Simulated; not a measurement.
# C2H3BN: results and run times by method

C2H3BN has 7 atoms, and is taken here as neutral and with spin multiplicity 2. A run at the CCSD(T)/def2-TZVPP level (166 basis functions) took 2.2 min, on 2 threads of an Arm Neoverse V1. Every run below took under five minutes.

Neighbour distances: C–N 1.30 Å, B–N 1.45 Å, B–C 1.45 to 1.50 Å, C–H 1.08 to 1.09 Å. Single points, computed with an electronic-structure code. Settings: def2-TZVPP (166 functions); unrestricted. Hardware for each run: 2 threads of an Arm Neoverse V1.

| Method | Energy (hartree) | Correlation energy (hartree) | Wall time | Notes |
| --- | --- | --- | --- | --- |
| PBE-D4 | −157.37349 | – | 3.2 s |  |
| r²SCAN-D4 | −157.48755 | – | 6.5 s |  |
| B3LYP-D4 | −157.59353 | – | 4.0 s |  |
| PBE0-D4 | −157.38741 | – | 3.7 s |  |
| ωB97M-V | −157.51735 | – | 13 s |  |
| CCSD(T) | −157.22641 | −0.62256 | 2.2 min | 4 frozen orbitals |

No ratio to PBE-D4 is drawn for the higher levels, because of different settings or searches for a lower state.

The CCSD(T) run was launched with `dft run in.yaml --threads 2 --pin off --events-out ev --progress --plain --max-ram 4352MiB`.

Each time is the wall time of a single run on a host shared with other jobs, which makes it rough. The program was a development build of December 2026, and later builds may differ in speed. Unless noted, its times include a search for a lower state from other starts. The results hold for the settings shown, and need not be converged.
